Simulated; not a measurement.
# How long does HSE06 take for In5Al11N16?

The system is a periodic cell of composition In5Al11N16. A run at the HSE06 level (96 atoms, 1×1×1 k mesh) took 6.2 min, on 7 threads of an Arm Neoverse V2. Every run below took under ten minutes.

Cell: 96 atoms, space group P1, edges of 9.718, 11.206 and 10.462 Å, angles of 90°, 11.87 Å³ per atom. Single point with forces, populations and analysis of states, run with an electronic-structure code. Settings: plane waves to 420 eV with PAW; a 1×1×1 k mesh; no spin polarisation. HSE06 took 6.2 min on 7 threads of an Arm Neoverse V2. Result: gap 3.23 eV, largest force 0.187 eV/Å.

Starting cell: 96 atoms, space group P1, edges of 9.735, 11.241 and 10.420 Å, angles of 90°, 11.88 Å³ per atom. Relaxation of the atoms and part of the cell, computed with an electronic-structure code. Further output: populations. Settings: plane waves to 420 eV with PAW; a 1×1×1 shifted k mesh; no spin polarisation; symmetry off. PBEsol took 99 s on 7 threads of an Arm Neoverse V2. Result: relaxed volume 11.87 Å³/atom, gap 2.86 eV.

Times are wall-clock times, each measured once on a host shared with other jobs, which makes it rough. The program was a development build of December 2026, and later builds may differ in speed. Gaps are read on the k mesh, which can miss the band edges. Results belong to these settings; their convergence is not shown here.
